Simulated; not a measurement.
# What BLYP and CCSD(T) cost for C5H5F3

C5H5F3 (SMILES FC1=CCC(F)C1F) has 13 atoms, and is taken here as neutral and with spin multiplicity 1. A run at the CCSD(T)/def2-SVP level (137 basis functions) needed 29 s, on 4 threads of an AMD EPYC 7R43 (Zen 3). Every run below took under a minute.

Neighbour distances: C–F 1.33 to 1.39 Å, C–C 1.32 to 1.53 Å, C–H 1.08 to 1.09 Å. Single points, run with an electronic-structure code. Each one ran with 4 threads of an AMD EPYC 7R43 (Zen 3).

| Method | Basis | Energy (hartree) | Correlation energy (hartree) | HOMO–LUMO gap (eV) | Dipole (D) | Wall time | Notes |
| --- | --- | --- | --- | --- | --- | --- | --- |
| BLYP-D4 | def2-TZVPP (318 functions) | −493.15559 | – | 5.16 | – | 2.7 s |  |
| revPBE-D4 | def2-TZVPP (318 functions) | −493.11958 | – | 5.20 | – | 2.8 s |  |
| B97M-V | def2-TZVPP (318 functions) | −493.14346 | – | 5.74 | – | 12 s |  |
| r²SCAN-D4 | def2-TZVPP (318 functions) | −493.00941 | – | 5.61 | 2.00 | 6.0 s | also forces |
| HSE06-D4 | def2-TZVPP (318 functions) | −492.71516 | – | 6.65 | – | 7.5 s |  |
| PBE0-D4 | def2-TZVPP (318 functions) | −492.73867 | – | 7.43 | – | 6.5 s |  |
| ωB97X-V | def2-TZVPP (318 functions) | −493.09414 | – | 12.03 | – | 14 s |  |
| PBE-QIDH | def2-TZVPP (318 functions) | −492.66126 | – | – | – | 13 s | 8 frozen orbitals |
| MP2 | def2-TZVPP (318 functions) | −492.27825 | −1.53972 | – | – | 6.5 s | 8 frozen orbitals |
| RPA@PBE | def2-TZVPP (318 functions) | −493.03584 | −2.38684 | – | – | 9.0 s | 8 frozen orbitals |
| CCSD(T) | def2-SVP (137 functions) | −491.43355 | −1.28717 | – | – | 29 s | 8 frozen orbitals |

On like hardware and at like settings, PBE-QIDH/def2-TZVPP took about 4.8 times as long as BLYP-D4/def2-TZVPP, MP2/def2-TZVPP about 2.4 times and RPA@PBE/def2-TZVPP about 3.3 times. No ratio to BLYP-D4/def2-TZVPP is drawn for r²SCAN-D4/def2-TZVPP or CCSD(T)/def2-SVP, since the runs differ in settings.

The CCSD(T)/def2-SVP run was launched with `dft run in.yaml --threads 4 --pin off --events-out ev --progress --plain --max-ram 11315MiB`.

Each time is the wall time of a single run on a host shared with other jobs, which makes it rough. The program was a development build of December 2026, and later builds may differ in speed. Unless noted, its times include a search for a lower state from other starts. The results hold for the settings shown, and need not be converged.
